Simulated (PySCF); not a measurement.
C6H6F2 at 2 levels of theory: results, times and hardware

C6H6F2 (SMILES CCC=C1C(F)=C1F) has 14 atoms, and is taken here as neutral and with spin multiplicity 1. An NMR calculation at the B3LYP/pcSseg-1 level (166 basis functions) needed 33 s in PySCF, on 1 thread of an Arm Neoverse N1. Every run below took under a minute.

Neighbour distances: C–F 1.30 Å, C–C 1.31 to 1.53 Å, C–H 1.09 to 1.11 Å. NMR calculations, run with PySCF 2.14.0 (with in-house routines). Settings: pcSseg-1 (166 functions); density fitting. Hardware for each run: 1 thread of an Arm Neoverse N1.

Method  Mean C shielding (ppm)  Mean H shielding (ppm)  HOMO–LUMO gap (eV)  Wall time  Notes
B3LYP   95.6                    29.59                   5.85                33 s
PBE0    101.7                   29.47                   6.33                34 s       also field gradients

No ratio is drawn from the two times, since the runs differ in settings.

Each time is the wall time of a single run on a shared host, where other jobs can slow it. The results hold for the settings shown, and need not be converged.
